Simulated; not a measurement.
# Ca30CdO32: results and run times by method

The system is a supercell of composition Ca30CdO32. A run at the HSE06 level (63 atoms, 1×1×1 shifted k mesh) finished in 27 s, on one NVIDIA GB200 GPU and 8 threads of an Arm Neoverse V2. Every run below took under five minutes.

Cell: 63 atoms, edges of 9.535 Å, angles of 90°, 13.76 Å³ per atom. Single point with forces, populations and analysis of states, run with an electronic-structure code. Settings: plane waves to 420 eV with PAW; a 1×1×1 shifted k mesh; spin-polarised; symmetry off. HSE06 took 27 s on one NVIDIA GB200 GPU and 8 threads of an Arm Neoverse V2. Result: gap 0.81 eV, largest force 0.322 eV/Å, net moment 2.00 μB.

At one k point in this cell, the results of HSE06 may be off.

Starting cell: 63 atoms, edges of 9.535 Å, angles of 90°, 13.76 Å³ per atom. Its atoms' positions may differ from those above. Relaxation of the atoms, run with an electronic-structure code. Further output: populations. Settings: plane waves to 420 eV with PAW; a 1×1×1 shifted k mesh; no spin polarisation; symmetry off. PBEsol took 61 s on 7 threads of an Arm Neoverse V2. Result: no gap.

The HSE06 run was launched with `dft run in.yaml --threads 8 --pin off --max-ram 118750MiB --runs-dir r --events-out ev --progress --plain --backend cuda --devices 0, --max-vram 170GiB`.

Times are wall-clock times, each measured once on a host shared with other jobs, which makes it rough. Other jobs may have used the GPU too. The times of the program are those of a development build of December 2026. With spin, its times can include a search for a lower state. Gaps lie between the cell's highest filled and lowest empty level on the k mesh. The 1×1×1 mesh is coarse, and a denser one would cost more. Results belong to these settings; their convergence is not shown here.
